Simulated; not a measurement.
# CH2ClSiSn: results and run times by method

CH2ClSiSn (SMILES Cl[SiH]1[CH]=[Sn-]1) has 6 atoms, and is taken here with a charge of −1 and with spin multiplicity 1. A run at the CCSD(T)/def2-SVPD level (119 basis functions) needed 14 s, on 2 threads of an Arm Neoverse V2.

Neighbour distances include: Sn–Si 2.60 Å, Sn–C 2.14 Å, Si–Cl 2.28 Å, Si–C 1.81 Å. Single points, run with an electronic-structure code. Settings: core potential. Each run used 2 threads of an Arm Neoverse V2.
- PBE0 (def2-TZVPD, 200 functions; also forces): 6.6 s; energy −1003.08564 hartree, HOMO–LUMO gap 3.68 eV
- MP2 (def2-TZVPPD, 226 functions; 15 frozen orbitals): 8.4 s; energy −1001.68631 hartree, correlation energy −0.81579 hartree
- CCSD(T) (def2-SVPD, 119 functions; 15 frozen orbitals): 14 s; energy −1001.14273 hartree, correlation energy −0.57172 hartree

No ratio to PBE0/def2-TZVPD is drawn for MP2/def2-TZVPPD or CCSD(T)/def2-SVPD, since the runs differ in settings.

Another geometry was used too. Neighbour distances include: Sn–Si 2.48 Å, Sn–C 2.06 Å, Si–Cl 2.20 Å, Si–C 1.83 Å. Single point, computed with an electronic-structure code. Settings: def2-SVPD (119 functions); no search from other starts; core potential. r²SCAN-D4 took 2.1 s on 2 threads of an Arm Neoverse V2. Result: energy −1003.10412 hartree.

The CCSD(T)/def2-SVPD run was launched with `dft run input.yaml --threads 2 --pin off --max-ram 4350MiB --events-out events.jsonl --progress --plain --runs-dir runs`.

Each time is the wall time of a single run on a shared host, where other jobs can slow it. The times of the program are those of a development build of December 2026. Unless noted, its times include a search for a lower state from other starts. The results hold for the settings shown, and need not be converged.
